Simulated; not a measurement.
# The cost of calculations on CH4FLiSi

CH4FLiSi has 8 atoms, and is taken here as neutral and with spin multiplicity 1. A run at the r²SCAN-D4/def2-SVP level (75 basis functions) needed 4.5 s, on 1 thread of an Intel Xeon at 2.5 GHz (Skylake/Cascade Lake). Every run below took under ten seconds.

Neighbour distances include: Si–F 1.64 Å, Si–C 1.89 Å, Li–Si 2.53 Å, Li–C 2.33 Å. Single points, run with an electronic-structure code. Hardware for each run: 1 thread of an Intel Xeon at 2.5 GHz (Skylake/Cascade Lake).

| Method | Basis | Energy (hartree) | Wall time | Notes |
| --- | --- | --- | --- | --- |
| r²SCAN-D4 | def2-SVP (75 functions) | −437.00587 | 4.5 s | no search from other starts |
| HF | STO-3G (28 functions) | −430.66360 | 0.50 s |  |

No cost ratio is given, since the runs differ in settings.

The r²SCAN-D4/def2-SVP run was launched with `dft run input.yaml --threads 1 --pin off --max-ram 2610MiB --events-out events.jsonl --progress --plain --runs-dir runs`.

Times are wall-clock times, each measured once on a shared host, where other jobs can slow it. The program was a development build of December 2026, and later builds may differ in speed. Unless noted, its times include a search for a lower state from other starts. Results belong to these settings; their convergence is not shown here.
